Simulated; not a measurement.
# C3H3F3O: results and run times by method

C3H3F3O (SMILES CC1(F)OC1(F)F) has 10 atoms, and is taken here as neutral and with spin multiplicity 1. A run at the CCSD(T)/def2-SVP level (113 basis functions) needed 20 s, on 2 threads of an Arm Neoverse V2. Every run below took under a minute.

Neighbour distances: C–F 1.33 to 1.35 Å, C–O 1.37 to 1.44 Å, C–C 1.46 to 1.50 Å, C–H 1.10 Å. Single points, run with an electronic-structure code. Each one ran with 2 threads of an Arm Neoverse V2.
- MP2 (def2-TZVPP, 259 functions; 7 frozen orbitals): 6.0 s; energy −490.16124 hartree, correlation energy −1.46031 hartree
- CCSD(T) (def2-SVP, 113 functions; 7 frozen orbitals): 20 s; energy −489.29406 hartree, correlation energy −1.19155 hartree

No cost ratio is given, since the runs differ in settings.

Another geometry was used too. Neighbour distances: C–F 1.33 to 1.35 Å, C–O 1.36 to 1.41 Å, C–C 1.46 to 1.50 Å, C–H 1.09 Å. Single point, computed with an electronic-structure code. Settings: def2-SVP (113 functions); no search from other starts. r²SCAN-D4 took 1.7 s on 2 threads of an Arm Neoverse V2. Result: energy −490.24326 hartree.

The CCSD(T)/def2-SVP run was launched with `dft run input.yaml --threads 2 --pin off --max-ram 4350MiB --events-out events.jsonl --progress --plain --runs-dir runs`.

Each time is the wall time of a single run on a host shared with other jobs, which makes it rough. The program was a development build of December 2026, and later builds may differ in speed. Unless noted, its times include a search for a lower state from other starts. Results belong to these settings; their convergence is not shown here.
